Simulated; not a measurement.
# Timings for Si8P: PBE, CCSD(T) and more

Si8P has 9 atoms, and is taken here with a charge of −1 and with spin multiplicity 1. A run at the CCSD(T)/def2-SVPD level (216 basis functions) took 65 s, on 4 threads of an Intel Xeon at 2.6 GHz, building on an earlier run. Every run below took under five minutes.

Neighbour distances: Si–P 2.35 to 2.41 Å, Si–Si 2.34 to 2.70 Å. Single points, run with an electronic-structure code. Settings: no search from other starts. Each run used 4 threads of an Intel Xeon at 2.6 GHz.

| Method | Basis | Energy (hartree) | Correlation energy (hartree) | HOMO–LUMO gap (eV) | Wall time | Notes |
| --- | --- | --- | --- | --- | --- | --- |
| PBE-D4 | def2-TZVPD (387 functions) | −2656.25021 | – | 1.30 | 9.5 s | started from an earlier run; also forces |
| r²SCAN-D4 | def2-TZVPD (387 functions) | −2657.27933 | – | 1.42 | 16 s | started from an earlier run |
| HF | STO-3G (81 functions) | −2621.38699 | – | 7.13 | 0.65 s |  |
| B3LYP-D4 | def2-TZVPD (387 functions) | −2657.64565 | – | 2.27 | 17 s | started from an earlier run |
| PBE0-D4 | def2-TZVPD (387 functions) | −2656.44758 | – | 2.53 | 21 s | started from an earlier run |
| r²SCAN0-D4 | def2-TZVPD (387 functions) | −2657.22769 | – | 2.60 | 24 s | started from an earlier run |
| PBE-QIDH | def2-TZVPD (387 functions) | −2655.64151 | – | – | 27 s | 45 frozen orbitals; started from an earlier run |
| RPA@PBE | def2-SVPD (216 functions) | −2652.73406 | −1.51914 | – | 6.5 s | 45 frozen orbitals; started from an earlier run |
| CCSD(T) | def2-SVPD (216 functions) | −2652.37045 | −1.08084 | – | 65 s | 45 frozen orbitals; started from an earlier run |

No ratio to PBE-D4/def2-TZVPD is drawn for the higher levels, since the runs differ in settings. The highest filled level lies above zero in at least one run, where the extra charge is then held only by the finite basis.

The CCSD(T)/def2-SVPD run was launched with `dft run in.yaml --threads 4 --pin off --events-out ev --progress --plain --max-ram 4787MiB`.

Each time is the wall time of a single run on a host shared with other jobs, which makes it rough. The times of the program are those of a development build of December 2026. The results hold for the settings shown, and need not be converged.
